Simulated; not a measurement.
# Timings for B6N6H18: PBE and PBE0

B6N6H18 has 30 atoms, and is taken here as neutral and with spin multiplicity 3, which need not be its ground state. A run at the PBE0-D4/def2-TZVP level (480 basis functions) took 16 s, on one NVIDIA H100 GPU and 2 threads of an AMD EPYC 7R13 (Zen 3). Every run below took under a minute.

Neighbour distances: B–N 1.56 to 1.59 Å, N–H 1.02 to 1.03 Å, B–H 1.22 to 1.24 Å. Single points, run with an electronic-structure code. Settings: def2-TZVP (480 functions); unrestricted; no search from other starts; density fitting. Each run used one NVIDIA H100 GPU and 2 threads of an AMD EPYC 7R13 (Zen 3).

| Method | Energy (hartree) | Wall time | Notes |
| --- | --- | --- | --- |
| PBE-D4 | −488.17812 | 19 s | started from an earlier run |
| PBE0-D4 | −488.22706 | 16 s |  |

No ratio is drawn from the two times, since the runs differ in settings.

The PBE0-D4 run was launched with `dft run in.yaml --threads 2 --pin off --events-out ev --progress --plain --max-ram 32768MiB --backend cuda --devices 0, --max-vram 18GiB`.

Each time is the wall time of a single run on a host shared with other jobs, which makes it rough. Other jobs may have used the GPU too. The times of the program are those of a development build of December 2026. The results hold for the settings shown, and need not be converged.
